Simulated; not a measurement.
C5H6F2S at 2 levels of theory: results, times and hardware

C5H6F2S (SMILES FC1=CCCC(F)S1) has 14 atoms, and is taken here as neutral and with spin multiplicity 1. A run at the r²SCAN-D4/def2-SVP level (146 basis functions) finished in 2.4 s, on 4 threads of an Arm Neoverse V2. Every run below took under ten seconds.

Neighbour distances: C–S 1.76 to 1.84 Å, C–F 1.34 to 1.36 Å, C–C 1.33 to 1.52 Å, C–H 1.08 to 1.10 Å. Single points, run with an electronic-structure code. Each run used 4 threads of an Arm Neoverse V2.

Method     Basis                     Energy (hartree)  Wall time  Notes
r²SCAN-D4  def2-SVP (146 functions)  −791.34484        2.4 s      no search from other starts
HF         STO-3G (50 functions)     −779.76674        0.18 s

No ratio is drawn from the two times, since the runs differ in settings.

The r²SCAN-D4/def2-SVP run was launched with:
    dft run input.yaml --threads 4 --pin off --max-ram 7830MiB --events-out events.jsonl --progress --plain --runs-dir runs

Times are wall-clock times, each measured once on a shared host, where other jobs can slow it. The times of the program are those of a development build of December 2026. Unless noted, its times include a search for a lower state from other starts. Results belong to these settings; their convergence is not shown here.
